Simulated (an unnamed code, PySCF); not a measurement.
How long does CCSD(T) take for C8H5F?

C8H5F (SMILES C#Cc1cccc(F)c1) has 14 atoms, and is taken here as neutral and with spin multiplicity 1. A run at the CCSD(T)/def2-SVP level (151 basis functions) took 3.4 min in the unnamed code, on 2 threads of an AMD EPYC (Zen 3).

Neighbour distances: C–F 1.34 Å, C–C 1.22 to 1.43 Å, C–H 1.07 to 1.09 Å. Single points, run with the unnamed code. Each run used 2 threads of an AMD EPYC (Zen 3).

Method   Basis                       Energy (hartree)  Correlation energy (hartree)  Wall time  Notes
MP2      def2-TZVPP (349 functions)  −406.85699        −1.47858                      65 s       9 frozen orbitals
CCSD(T)  def2-SVP (151 functions)    −406.21334        −1.29456                      3.4 min    9 frozen orbitals

No cost ratio is given, since the runs differ in settings.

Another geometry was used too. Neighbour distances: C–F 1.35 Å, C–C 1.20 to 1.42 Å, C–H 1.05 to 1.08 Å. NMR calculation, run with PySCF 2.14.0 (with in-house routines). Settings: pcSseg-1 (178 functions); density fitting; mPW1PW91. Result: mean C shielding 61.5 ppm, mean H shielding 25.18 ppm, HOMO–LUMO gap 5.85 eV.

Neighbour distances: C–F 1.35 Å, C–C 1.20 to 1.42 Å, C–H 1.05 to 1.08 Å. Single point, run with the unnamed code. Settings: def2-SVP (151 functions); no search from other starts. r²SCAN-D4 took 6.6 s on 2 threads of an AMD EPYC (Zen 3). Result: energy −407.10528 hartree, HOMO–LUMO gap 4.34 eV.

The CCSD(T)/def2-SVP run was launched with:
    dft run input.yaml --threads 2 --pin off --max-ram 5220MiB --events-out events.jsonl --progress --plain --runs-dir runs

Times are wall-clock times, each measured once on a shared host, where other jobs can slow it. The unnamed code was a development build of December 2026, and later builds may differ in speed. Unless noted, its times include a search for a lower state from other starts. Results belong to these settings; their convergence is not shown here.
